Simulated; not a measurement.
# The cost of calculations on CH10NPSi2

CH10NPSi2 (SMILES N[SiH](P)C[SiH3]) has 15 atoms, and is taken here as neutral and with spin multiplicity 1. A run at the CCSD(T)/def2-SVP level (132 basis functions) finished in 22 s, on 2 threads of an Intel Xeon at 2.7 GHz.

Neighbour distances include: Si–P 2.28 Å, Si–N 1.74 Å, Si–C 1.88 to 1.89 Å, P–H 1.43 Å. Single points, computed with an electronic-structure code. Hardware for each run: 2 threads of an Intel Xeon at 2.7 GHz.

| Method | Basis | Energy (hartree) | Correlation energy (hartree) | Wall time | Notes |
| --- | --- | --- | --- | --- | --- |
| MP2 | def2-TZVPP (328 functions) | −1017.66625 | −0.80485 | 15 s | 17 frozen orbitals |
| CCSD(T) | def2-SVP (132 functions) | −1017.16176 | −0.74065 | 22 s | 17 frozen orbitals |

No ratio is drawn from the two times, since the runs differ in settings.

Another geometry was used too. Neighbour distances include: Si–P 2.25 Å, Si–N 1.72 Å, Si–C 1.90 to 1.91 Å, P–H 1.38 Å. Single point, run with an electronic-structure code. Settings: def2-SVP (132 functions); no search from other starts. r²SCAN-D4 took 2.6 s on 2 threads of an Intel Xeon at 2.7 GHz. Result: energy −1018.74749 hartree.

The CCSD(T)/def2-SVP run was launched with `dft run input.yaml --threads 2 --pin off --max-ram 5220MiB --events-out events.jsonl --progress --plain --runs-dir runs`.

Times are wall-clock times, each measured once on a host shared with other jobs, which makes it rough. The times of the program are those of a development build of December 2026. Unless noted, its times include a search for a lower state from other starts. Results belong to these settings; their convergence is not shown here.
